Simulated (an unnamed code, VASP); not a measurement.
# Timings for Na2In2Sn3: r²SCAN

The system is a crystal of composition Na2In2Sn3. A run at the r²SCAN level (7 atoms, 6×6×6 k mesh) needed 36 s in the unnamed code, on 1 thread of an Arm Neoverse V1.

Starting cell: 7 atoms, space group P6/mmm, edges of 6.367, 6.367 and 5.791 Å, angles of 90°, 90° and 120°, 29.04 Å³ per atom. Relaxation of cell and atoms, run with VASP 6.6.1. Settings: plane waves to 500 eV with PAW (In_d, Na_pv, Sn_d); a 6×6×6 k mesh; no spin polarisation; PBE. Result: relaxed volume 29.25 Å³/atom, no gap.

Another cell: 7 atoms, space group P6/mmm, edges of 6.302, 6.302 and 5.960 Å, angles of 90°, 90° and 120°, 29.28 Å³ per atom. Single point with forces and stress, computed with the unnamed code. Settings: plane waves to 500 eV with PAW; a 6×6×6 k mesh; no spin polarisation. r²SCAN took 36 s on 1 thread of an Arm Neoverse V1. Result: no gap, pressure −1.3 GPa, largest force 0.061 eV/Å.

The r²SCAN run was launched with `dft run input.yaml --threads 1 --pin off --max-ram 2560MiB --backend cpu --events-out ev --progress --plain --runs-dir out`.

Each time is the wall time of a single run on a host shared with other jobs, which makes it rough. The times of the unnamed code are those of a development build of December 2026. Results belong to these settings; their convergence is not shown here.
